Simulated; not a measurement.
# The cost of calculations on Mg4Se5

Mg4Se5 has 9 atoms, and is taken here as neutral and with spin multiplicity 3, which need not be its ground state. A run at the PBE0-D4/def2-SVP level (232 basis functions) needed 78 s, on 4 threads of an Arm Neoverse V1.

Neighbour distances: Mg–Se 2.51 to 2.75 Å, Mg–Mg 2.98 to 3.23 Å. Single points, computed with an electronic-structure code. Settings: def2-SVP (232 functions); unrestricted; no search from other starts. Each run used 4 threads of an Arm Neoverse V1.

| Method | Energy (hartree) | Wall time | Notes |
| --- | --- | --- | --- |
| PBE-D4 | −12804.51063 | 19 s | started from an earlier run |
| PBE0-D4 | −12804.96601 | 78 s |  |
| r²SCAN0-D4 | −12806.61410 | 86 s | started from an earlier run |

No ratio to PBE-D4 is drawn for PBE0-D4 or r²SCAN0-D4, because of different settings or a start from an earlier run.

The PBE0-D4 run was launched with `dft run in.yaml --threads 4 --pin off --events-out ev --progress --plain --max-ram 6963MiB`.

Times are wall-clock times, each measured once on a shared host, where other jobs can slow it. The program was a development build of December 2026, and later builds may differ in speed. Results belong to these settings; their convergence is not shown here.
